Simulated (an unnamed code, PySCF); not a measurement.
# C2H9NSSi: results and run times by method

C2H9NSSi (SMILES CN[SiH2]SC) has 14 atoms, and is taken here as neutral and with spin multiplicity 1.

Neighbour distances include: Si–S 2.14 Å, C–S 1.82 Å, Si–N 1.73 Å, C–N 1.44 Å. NMR calculations, computed with PySCF 2.14.0 (with in-house routines). Settings: pcSseg-1 (144 functions); density fitting. Hardware for each run: 1 thread of an Arm Neoverse V1.

| Method | Mean C shielding (ppm) | Mean H shielding (ppm) | HOMO–LUMO gap (eV) | Wall time |
| --- | --- | --- | --- | --- |
| BLYP | 151.3 | 28.67 | 5.33 | 18 s |
| PBE | 156.7 | 28.49 | 5.36 | 18 s |
| B3LYP | 156.3 | 28.77 | 7.07 | 11 s |
| CAM-B3LYP | 161.0 | 28.77 | 9.86 | 16 s |
| PBE0 | 162.2 | 28.66 | 7.56 | 11 s |

At the same numerical settings on the same kind of machine, PBE0 took about 0.63 times as long as PBE. A ratio under one can come from fewer iterations or a quieter host.

Another geometry was used too. Neighbour distances include: Si–S 2.15 Å, C–S 1.84 Å, Si–N 1.73 Å, C–N 1.45 Å. Single points, run with the unnamed code. Each run used 2 threads of an Intel Xeon 6975P-C (Granite Rapids).

| Method | Basis | Energy (hartree) | Correlation energy (hartree) | Notes |
| --- | --- | --- | --- | --- |
| MP2 | def2-TZVPP (303 functions) | −822.88127 | −0.87065 | 13 frozen orbitals |
| CCSD(T) | def2-SVP (123 functions) | −822.39501 | −0.78151 | 13 frozen orbitals |

Another geometry was used too. Neighbour distances include: Si–S 2.15 Å, C–S 1.82 Å, Si–N 1.72 Å, C–N 1.45 Å. Single point, computed with the unnamed code. Settings: def2-SVP (123 functions); no search from other starts. r²SCAN-D4 result: energy −823.64821 hartree.

The CCSD(T)/def2-SVP run was launched with `dft run input.yaml --threads 2 --pin off --max-ram 4350MiB --events-out events.jsonl --progress --plain --runs-dir runs`.

Each time is the wall time of a single run on a host shared with other jobs, which makes it rough. The results hold for the settings shown, and need not be converged.
